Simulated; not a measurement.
# How long does CCSD(T) take for AlSiH4ClF2?

AlSiH4ClF2 has 9 atoms, and is taken here as neutral and with spin multiplicity 1. A run at the CCSD(T)/def2-TZVPP level (244 basis functions) took 2.4 min, on 4 threads of an AMD EPYC 7R43 (Zen 3).

Neighbour distances include: Al–Cl 2.28 Å, Al–Si 2.48 Å, Al–F 1.65 Å, Cl–H 1.65 Å. The geometry comes from a search for a transition state. Single points, run with an electronic-structure code. Each run used 4 threads of an AMD EPYC 7R43 (Zen 3).

| Method | Basis | Energy (hartree) | Correlation energy (hartree) | HOMO–LUMO gap (eV) | Wall time | Notes |
| --- | --- | --- | --- | --- | --- | --- |
| BLYP-D4 | def2-TZVPP (244 functions) | −1194.48075 | – | – | 2.3 s |  |
| PBE-D4 | def2-TZVPP (244 functions) | −1193.82568 | – | – | 2.3 s |  |
| B97M-V | def2-TZVPP (244 functions) | −1194.16018 | – | – | 10 s |  |
| r²SCAN-D4 | def2-TZVPP (244 functions) | −1194.32704 | – | – | 4.3 s |  |
| HF | STO-3G (41 functions) | −1177.64419 | – | – | 0.25 s |  |
| B3LYP-D4 | def2-TZVPP (244 functions) | −1194.56168 | – | – | 3.4 s |  |
| PBE0-D4 | def2-TZVPP (244 functions) | −1193.91142 | – | 6.64 | 4.3 s |  |
| ωB97M-V | def2-TZVPP (244 functions) | −1194.36568 | – | – | 10 s |  |
| B2PLYP | def2-TZVPP (244 functions) | −1194.01236 | – | – | 6.5 s | 17 frozen orbitals |
| MP2 | def2-QZVPP (444 functions) | −1192.86757 | −1.01451 | – | 21 s | 17 frozen orbitals |
| RPA@PBE | def2-TZVPP (244 functions) | −1193.24002 | −1.49945 | – | 6.0 s | 17 frozen orbitals |
| CCSD(T) | def2-TZVPP (244 functions) | −1192.81580 | −1.00236 | – | 2.4 min | 17 frozen orbitals |

At the same numerical settings on the same kind of machine, B2PLYP/def2-TZVPP took about 2.8 times as long as PBE-D4/def2-TZVPP, RPA@PBE/def2-TZVPP about 2.6 times and CCSD(T)/def2-TZVPP about 63 times. No ratio to PBE-D4/def2-TZVPP is drawn for MP2/def2-QZVPP, since the runs differ in settings.

The CCSD(T)/def2-TZVPP run was launched with `dft run in.yaml --threads 4 --pin off --events-out ev --progress --plain --max-ram 9574MiB`.

Times are wall-clock times, each measured once on a shared host, where other jobs can slow it. The times of the program are those of a development build of December 2026. Unless noted, its times include a search for a lower state from other starts. The results hold for the settings shown, and need not be converged.
